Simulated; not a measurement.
# Al11SbN12: results and run times by method

The system is a supercell of composition Al11SbN12 with a charge of +1 per cell. A run at the HSE06 level (24 atoms, 1×1×1 shifted k mesh) finished in 7.3 s, on one NVIDIA H100 GPU and 4 threads of an AMD EPYC 7R13 (Zen 3). Every run below took under a minute.

Cell: 24 atoms, edges of 6.191, 6.191 and 9.287 Å, angles of 60°, 10.49 Å³ per atom. Single points with forces, populations and analysis of states, run with an electronic-structure code. Settings: a 1×1×1 shifted k mesh; spin-polarised; symmetry off.

| Method | Basis | Gap (eV) | Largest force (eV/Å) | Net moment (μB) | Wall time | Hardware |
| --- | --- | --- | --- | --- | --- | --- |
| r²SCAN | PAW, 500 eV | 1.17 | 0.180 | 1.00 | 17 s | 4 threads, AMD EPYC 7R13 (Zen 3) |
| HSE06 | PAW, 420 eV | 1.81 | 0.210 | 1.00 | 7.3 s | 1 × NVIDIA H100 + 4 threads, AMD EPYC 7R13 (Zen 3) |

No cost ratio is given, since the runs differ in hardware and settings. At one k point in this cell, the results of HSE06 may be off.

The HSE06 run was launched with `dft run in.yaml --threads 4 --pin off --max-ram 42750MiB --runs-dir r --events-out ev --progress --plain --backend cuda --devices 0, --max-vram 37GiB`.

Times are wall-clock times, each measured once on a host shared with other jobs, which makes it rough. Other jobs may have used the GPU too. The program was a development build of December 2026, and later builds may differ in speed. With spin, its times can include a search for a lower state. Gaps lie between the cell's highest filled and lowest empty level on the k mesh. The 1×1×1 mesh is coarse, and a denser one would cost more. The results hold for the settings shown, and need not be converged.
